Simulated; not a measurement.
The plutonium ion Pu⁷⁵⁺ in the configuration [Ar] 3d1. Computed with the in-house radial solver: scalar-relativistic Kohn-Sham, PBEsol, spin-unpolarised, spherical densities, point nucleus.

```
Z 94
configuration [Ar] 3d1
relativity scalar-relativistic
functional pbe_sol,pbe_sol
spin unpolarised
nucleus point
c 137.035999084
```

Launched within a batch that task.json describes:
```bash
python run_ks.py task.json out
```

Wanted: the reduced density gradient s and the kinetic indicator α = (τ − τW)/τunif, the ingredients of GGAs and meta-GGAs.

s starts near 1.35 at the inner end, has maxima between the shells at r = 0.011 bohr (0.75) and 0.066 bohr (0.76), and grows in the tail, to 10.9 at 0.33 bohr (off the top of the plot). α peaks at r = 0.018 bohr (1.4) and 0.082 bohr (2.1), where shells overlap, and is small where one s orbital dominates. In the tail α rises again, to 7.9 at the end, as it does where the highest occupied level has l > 0.

[The picture that belongs here is missing.]

Cost: the run behind this took 0.07 s on one thread (processor not recorded).
